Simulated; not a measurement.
# What PBE and HSE06 cost for GeSi7O16

The system is a periodic cell of composition GeSi7O16. A run at the HSE06 level (72 atoms, 1×1×1 shifted k mesh) finished in 2.3 min, on 7 threads of an Arm Neoverse V2.

Cell: 72 atoms, space group P1, edges of 8.474, 8.474 and 8.136 Å, angles of 90°, 8.11 Å³ per atom. Single points with forces, populations and analysis of states, run with an electronic-structure code. Settings: plane waves to 420 eV with PAW; a 1×1×1 shifted k mesh; no spin polarisation; symmetry off. Each one ran with 7 threads of an Arm Neoverse V2.

| Method | Gap (eV) | Largest force (eV/Å) | Wall time |
| --- | --- | --- | --- |
| PBE | 4.72 | 4.657 | 15 s |
| HSE06 | 6.78 | 4.564 | 2.3 min |

With matching settings and hardware, HSE06 took about 9.5 times as long as PBE. The gap is 2.06 eV wider with HSE06 than with PBE. The forces show that the atoms are well away from equilibrium.

The HSE06 run was launched with `dft run in.yaml --threads 7 --pin off --max-ram 13300MiB --runs-dir r --events-out ev --progress --plain`.

Times are wall-clock times, each measured once on a host shared with other jobs, which makes it rough. The times of the program are those of a development build of December 2026. Gaps are read on the k mesh, which can miss the band edges. The 1×1×1 mesh is coarse, and a denser one would cost more. The results hold for the settings shown, and need not be converged.
